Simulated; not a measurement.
# Timings for ZnInNO: HF and r²SCAN

ZnInNO has 4 atoms, and is taken here as neutral and with spin multiplicity 1. A run at the r²SCAN-D4/def2-SVP level (85 basis functions) needed 2.0 s, on 2 threads of an Arm Neoverse V1. Every run below took under ten seconds.

Neighbour distances: In–O 2.32 Å, In–N 2.23 Å, Zn–O 2.10 Å, N–O 1.30 Å. Single points, computed with an electronic-structure code. Hardware for each run: 2 threads of an Arm Neoverse V1.
- r²SCAN-D4 (def2-SVP, 85 functions; no search from other starts; core potential): 2.0 s; energy −2099.02694 hartree
- HF (STO-3G, 55 functions): 7.2 s; energy −7567.55774 hartree

No ratio is drawn from the two times, since the runs differ in settings.

The r²SCAN-D4/def2-SVP run was launched with `dft run input.yaml --threads 2 --pin off --max-ram 4350MiB --events-out events.jsonl --progress --plain --runs-dir runs`.

Each time is the wall time of a single run on a shared host, where other jobs can slow it. The program was a development build of December 2026, and later builds may differ in speed. Unless noted, its times include a search for a lower state from other starts. The results hold for the settings shown, and need not be converged.
